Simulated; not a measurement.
# C3H8AlLi: results and run times by method

C3H8AlLi (SMILES [Li][CH2][Al]([CH3])[CH3]) has 13 atoms, and is taken here as neutral and with spin multiplicity 1. A run at the CCSD(T)/def2-SVP level (109 basis functions) needed 8.7 s, on 2 threads of an Arm Neoverse V2. Every run below took under ten seconds.

Neighbour distances: Al–C 1.89 to 1.98 Å, Li–C 1.99 Å, C–H 1.10 to 1.11 Å. Single points, computed with an electronic-structure code. Hardware for each run: 2 threads of an Arm Neoverse V2.

| Method | Basis | Energy (hartree) | Correlation energy (hartree) | HOMO–LUMO gap (eV) | Dipole (D) | Wall time | Notes |
| --- | --- | --- | --- | --- | --- | --- | --- |
| PBE0 | def2-TZVPD (243 functions) | −368.84660 | – | 3.93 | 6.55 | 8.4 s | also forces |
| MP2 | def2-TZVPP (266 functions) | −368.33680 | −0.66732 | – | – | 5.4 s | 8 frozen orbitals |
| CCSD(T) | def2-SVP (109 functions) | −368.03547 | −0.58749 | – | – | 8.7 s | 8 frozen orbitals |

No ratio to PBE0/def2-TZVPD is drawn for MP2/def2-TZVPP or CCSD(T)/def2-SVP, since the runs differ in settings.

The CCSD(T)/def2-SVP run was launched with `dft run input.yaml --threads 2 --pin off --max-ram 4350MiB --events-out events.jsonl --progress --plain --runs-dir runs`.

Times are wall-clock times, each measured once on a host shared with other jobs, which makes it rough. The program was a development build of December 2026, and later builds may differ in speed. Unless noted, its times include a search for a lower state from other starts. The results hold for the settings shown, and need not be converged.
